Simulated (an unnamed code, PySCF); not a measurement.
# The cost of calculations on C5H4Cl2O

C5H4Cl2O (SMILES O=C1C=CC1C(Cl)Cl) has 12 atoms, and is taken here as neutral and with spin multiplicity 1.

Neighbour distances: C–Cl 1.78 Å, C–O 1.19 Å, C–C 1.34 to 1.57 Å, C–H 1.07 to 1.09 Å. Single points, run with the unnamed code. Each one ran with 4 threads of an Intel Xeon 6975P-C (Granite Rapids).

| Method | Basis | Energy (hartree) | Wall time | Notes |
| --- | --- | --- | --- | --- |
| r²SCAN-D4 | def2-SVP (140 functions) | −1187.80746 | 1.0 s | no search from other starts |
| HF | STO-3G (52 functions) | −1172.26442 | 0.16 s |  |

No ratio is drawn from the two times, since the runs differ in settings.

Another geometry was used too. Neighbour distances: C–Cl 1.78 to 1.83 Å, C–O 1.18 Å, C–C 1.32 to 1.55 Å, C–H 1.07 to 1.15 Å. TDDFT calculation with polarisability, run with PySCF 2.14.0 (with in-house routines). Settings: def2-SVPD (209 functions); density fitting; ωB97X-D (5 singlets and 2 triplets). Result: lowest singlet excitation 3.82 eV, HOMO–LUMO gap 9.24 eV.

The r²SCAN-D4/def2-SVP run was launched with `dft run input.yaml --threads 4 --pin off --max-ram 7830MiB --events-out events.jsonl --progress --plain --runs-dir runs`.

Times are wall-clock times, each measured once on a host shared with other jobs, which makes it rough. The unnamed code was a development build of December 2026, and later builds may differ in speed. Unless noted, its times include a search for a lower state from other starts. Results belong to these settings; their convergence is not shown here.
